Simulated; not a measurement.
# Timings for CuAl16O24: PBE, HSE06 and more

The system is a supercell of composition CuAl16O24 with a charge of +1 per cell. A run at the HSE06 level (41 atoms, 1×1×1 shifted k mesh) needed 49 s, on one NVIDIA H100 GPU and 2 threads of an AMD EPYC 7R13 (Zen 3). Every run below took under a minute.

Cell: 41 atoms, edges of 5.181, 10.361 and 10.361 Å, angles of 55.3°, 8.54 Å³ per atom. Single points with forces, run with an electronic-structure code. Settings: no spin polarisation. Each one ran with one NVIDIA H100 GPU and 2 threads of an AMD EPYC 7R13 (Zen 3).

| Method | Basis | k mesh | Gap (eV) | Largest force (eV/Å) | Wall time |
| --- | --- | --- | --- | --- | --- |
| LDA | PAW (an earlier set), 420 eV | 1×1×1 shifted | 3.42 | 0.245 | 16 s |
| PBE | PAW (an earlier set), 420 eV | 2×2×2 shifted | 3.38 | 0.032 | 6.8 s |
| r²SCAN | PAW (an earlier set), 500 eV | 1×1×1 shifted | 3.98 | 0.173 | 10 s |
| HSE06 | PAW (an earlier set), 420 eV | 1×1×1 shifted | 5.71 | 0.205 | 49 s |

No ratio to PBE is drawn for r²SCAN or HSE06, since the runs differ in settings. From LDA to HSE06 the gap goes from 3.42 to 5.71 eV.

Times are wall-clock times, each measured once on a shared host, where other jobs can slow it. Other jobs may have used the GPU too. The program was a development build of December 2026, and later builds may differ in speed. Gaps lie between the cell's highest filled and lowest empty level on the k mesh. The 1×1×1 and 2×2×2 meshes are coarse, and a denser one would cost more. Results belong to these settings; their convergence is not shown here.
